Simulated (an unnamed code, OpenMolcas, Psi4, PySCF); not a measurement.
# How long does CCSD(T) take for SiF5?

SiF5 has 6 atoms, and is taken here as neutral and with spin multiplicity 2. A run at the CCSD(T)/def2-SVPD level (139 basis functions) finished in 2.1 min in the unnamed code, on 4 threads of an Intel Xeon at 2.7 GHz, building on an earlier run.

Neighbour distances: Si–F 1.63 to 1.67 Å. Single points, run with Psi4 1.11. Settings: 6-31G* (88 functions); unrestricted.

| Method | Energy (hartree) | Correlation energy (hartree) | Dipole (D) | Hardware | Notes |
| --- | --- | --- | --- | --- | --- |
| M06-L | −788.74211 | – | 0.36 | 1 thread, AMD EPYC 9R45 (Zen 5) | also forces |
| r²SCAN | −788.57603 | – | 0.35 | 1 thread, AMD EPYC 9R45 (Zen 5) | also forces |
| HF | −786.13601 | – | 0.38 | 1 thread, AMD EPYC 7R43 (Zen 3) | also forces |
| B3LYP | −788.79238 | – | 0.98 | 1 thread, AMD EPYC 9R45 (Zen 5) | also forces |
| BHLYP | −788.57726 | – | 0.86 | 1 thread, AMD EPYC 9R45 (Zen 5) | also forces |
| PBE0 | −788.18492 | – | 0.52 | 1 thread, AMD EPYC 9R45 (Zen 5) | also forces |
| DSD-PBEP86 | −787.65386 | – | – | 1 thread, Intel Xeon Platinum 8488C (Sapphire Rapids) | 10 frozen orbitals; density fitting for correlation |
| MP2 | −787.11302 | −0.97700 | – | 1 thread, AMD EPYC 7R43 (Zen 3) | 10 frozen orbitals |
| MP3 | −787.08988 | −0.95387 | – | 1 thread, Intel Xeon Platinum 8488C (Sapphire Rapids) | 10 frozen orbitals |
| CCSD | −787.11406 | −0.97804 | – | 1 thread, Intel Xeon 6975P-C (Granite Rapids) | 10 frozen orbitals |

MP2 gives 100 % of the correlation energy of CCSD. The T1 diagnostic reaches 0.047, so coupled cluster is less dependable here than usual.

The geometry is the same as above. Single points, run with OpenMolcas 26.06. Settings: 6-31G* (88 functions); unrestricted. Each run used 1 thread of an Arm Neoverse V1.

| Method | Energy (hartree) | Dipole (D) |
| --- | --- | --- |
| PBE | −788.18444 | 2.14 |
| r²SCAN | −788.57606 | 0.35 |
| HF | −786.09232 | 0.00 |
| PBE0 | −788.18492 | 0.52 |

The geometry is the same as above. Single points, run with PySCF 2.14.0. Settings: 6-31G* (88 functions); unrestricted. Each one ran with 1 thread of an Arm Neoverse V1.

| Method | Energy (hartree) | Dipole (D) | Notes |
| --- | --- | --- | --- |
| B3LYP | −788.79238 | 0.98 |  |
| B2PLYP | −788.27357 | – | 10 frozen orbitals |

Another geometry was used too. Neighbour distances: Si–F 1.65 to 1.69 Å. Single points, computed with the unnamed code. Settings: unrestricted; no search from other starts; started from an earlier run. Each one ran with 4 threads of an Intel Xeon at 2.7 GHz.

| Method | Basis | Energy (hartree) | Correlation energy (hartree) | Wall time | Notes |
| --- | --- | --- | --- | --- | --- |
| PBE-D4 | def2-TZVPD (243 functions) | −788.48809 | – | 4.8 s |  |
| r²SCAN-D4 | def2-TZVPD (243 functions) | −788.87077 | – | 11 s |  |
| PBE0-D4 | def2-TZVPD (243 functions) | −788.47211 | – | 21 s |  |
| CCSD(T) | def2-SVPD (139 functions) | −786.82662 | −1.08879 | 2.1 min | 10 frozen orbitals |

No ratio to PBE-D4/def2-TZVPD is drawn for r²SCAN-D4/def2-TZVPD, PBE0-D4/def2-TZVPD or CCSD(T)/def2-SVPD, because of different settings or a start from an earlier run. The T1 diagnostic reaches 0.057, so coupled cluster is less dependable here than usual.

The CCSD(T)/def2-SVPD run was launched with `dft run in.yaml --threads 4 --pin off --events-out ev --progress --plain --max-ram 3916MiB`.

Times are wall-clock times, each measured once on a shared host, where other jobs can slow it. The times of the unnamed code are those of a development build of December 2026. The results hold for the settings shown, and need not be converged.
